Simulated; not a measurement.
How long does r²SCAN take for C6H7ClO2?

C6H7ClO2 (SMILES CC=C(C=CCl)OC=O) has 16 atoms, and is taken here as neutral and with spin multiplicity 1. A run at the r²SCAN-D4/def2-SVP level (165 basis functions) finished in 2.5 s, on 4 threads of an Arm Neoverse V1. Every run below took under ten seconds.

Neighbour distances: C–Cl 1.71 Å, C–O 1.19 to 1.41 Å, C–C 1.33 to 1.49 Å, C–H 1.08 to 1.10 Å. Single points, computed with an electronic-structure code. Each run used 4 threads of an Arm Neoverse V1.

Method     Basis                     Energy (hartree)  Wall time  Notes
r²SCAN-D4  def2-SVP (165 functions)  −842.79528        2.5 s      no search from other starts
HF         STO-3G (56 functions)     −830.67935        0.28 s

No cost ratio is given, since the runs differ in settings.

The r²SCAN-D4/def2-SVP run was launched with:
    dft run input.yaml --threads 4 --pin off --max-ram 7830MiB --events-out events.jsonl --progress --plain --runs-dir runs

Each time is the wall time of a single run on a shared host, where other jobs can slow it. The program was a development build of December 2026, and later builds may differ in speed. Unless noted, its times include a search for a lower state from other starts. The results hold for the settings shown, and need not be converged.
